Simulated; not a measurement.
# The cost of calculations on C4H3FN2S

C4H3FN2S (SMILES C=Nc1cc(F)ns1) has 11 atoms, and is taken here as neutral and with spin multiplicity 1. A run at the r²SCAN-D4/def2-SVP level (131 basis functions) took 1.8 s, on 4 threads of an Arm Neoverse V2. Every run below took under ten seconds.

Neighbour distances include: N–S 1.63 Å, C–S 1.74 Å, C–F 1.33 Å, C–N 1.26 to 1.36 Å. Single points, run with an electronic-structure code. Each one ran with 4 threads of an Arm Neoverse V2.
- r²SCAN-D4 (def2-SVP, 131 functions; no search from other starts): 1.8 s; energy −761.10643 hartree
- HF (STO-3G, 47 functions): 0.20 s; energy −749.97732 hartree

No cost ratio is given, since the runs differ in settings.

The r²SCAN-D4/def2-SVP run was launched with `dft run input.yaml --threads 4 --pin off --max-ram 7830MiB --events-out events.jsonl --progress --plain --runs-dir runs`.

Times are wall-clock times, each measured once on a shared host, where other jobs can slow it. The times of the program are those of a development build of December 2026. Unless noted, its times include a search for a lower state from other starts. Results belong to these settings; their convergence is not shown here.
